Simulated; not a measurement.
# Timings for C3H11NOSi: r²SCAN, CCSD(T) and more

C3H11NOSi (SMILES CO[SiH](C)CN) has 17 atoms, and is taken here as neutral and with spin multiplicity 1. A run at the CCSD(T)/def2-SVP level (143 basis functions) took 72 s, on 2 threads of an Intel Xeon at 2.5 GHz (Skylake/Cascade Lake). Every run below took under five minutes.

Neighbour distances include: Si–O 1.68 Å, Si–C 1.88 Å, C–O 1.40 Å, C–N 1.46 Å. Single points, run with an electronic-structure code. Each run used 2 threads of an Intel Xeon at 2.5 GHz (Skylake/Cascade Lake).
- MP2 (def2-TZVPP, 351 functions; 10 frozen orbitals): 29 s; energy −539.51208 hartree, correlation energy −1.10659 hartree
- CCSD(T) (def2-SVP, 143 functions; 10 frozen orbitals): 72 s; energy −538.99303 hartree, correlation energy −0.98510 hartree

No ratio is drawn from the two times, since the runs differ in settings.

Another geometry was used too. Neighbour distances include: Si–O 1.63 Å, Si–C 1.89 to 1.93 Å, C–O 1.40 Å, C–N 1.47 Å. Single point, run with an electronic-structure code. Settings: def2-SVP (143 functions); no search from other starts. r²SCAN-D4 took 6.0 s on 2 threads of an Intel Xeon at 2.5 GHz (Skylake/Cascade Lake). Result: energy −539.98429 hartree, HOMO–LUMO gap 5.84 eV.

The CCSD(T)/def2-SVP run was launched with `dft run input.yaml --threads 2 --pin off --max-ram 5220MiB --events-out events.jsonl --progress --plain --runs-dir runs`.

Times are wall-clock times, each measured once on a shared host, where other jobs can slow it. The times of the program are those of a development build of December 2026. Unless noted, its times include a search for a lower state from other starts. The results hold for the settings shown, and need not be converged.
